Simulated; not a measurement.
# What HF and r²SCAN cost for NaSi2OCl2

NaSi2OCl2 has 6 atoms, and is taken here as neutral and with spin multiplicity 2. A run at the r²SCAN-D4/def2-SVP level (101 basis functions) finished in 6.6 s, on 2 threads of an Arm Neoverse V1.

Neighbour distances include: Si–Cl 2.13 to 2.22 Å, Na–Cl 2.47 Å, Si–Si 2.24 Å, Na–Si 2.84 Å. Single points, computed with an electronic-structure code. Settings: unrestricted. Each one ran with 2 threads of an Arm Neoverse V1.

| Method | Basis | Energy (hartree) | Wall time | Notes |
| --- | --- | --- | --- | --- |
| r²SCAN-D4 | def2-SVP (101 functions) | −1736.26930 | 6.6 s | no search from other starts |
| HF | STO-3G (50 functions) | −1714.18976 | 0.98 s |  |

No ratio is drawn from the two times, since the runs differ in settings. ⟨S²⟩ of the unrestricted determinant reaches 1.04, against 0.75 for a pure spin state.

The r²SCAN-D4/def2-SVP run was launched with `dft run input.yaml --threads 2 --pin off --max-ram 4350MiB --events-out events.jsonl --progress --plain --runs-dir runs`.

Each time is the wall time of a single run on a shared host, where other jobs can slow it. The program was a development build of December 2026, and later builds may differ in speed. Unless noted, its times include a search for a lower state from other starts. The results hold for the settings shown, and need not be converged.
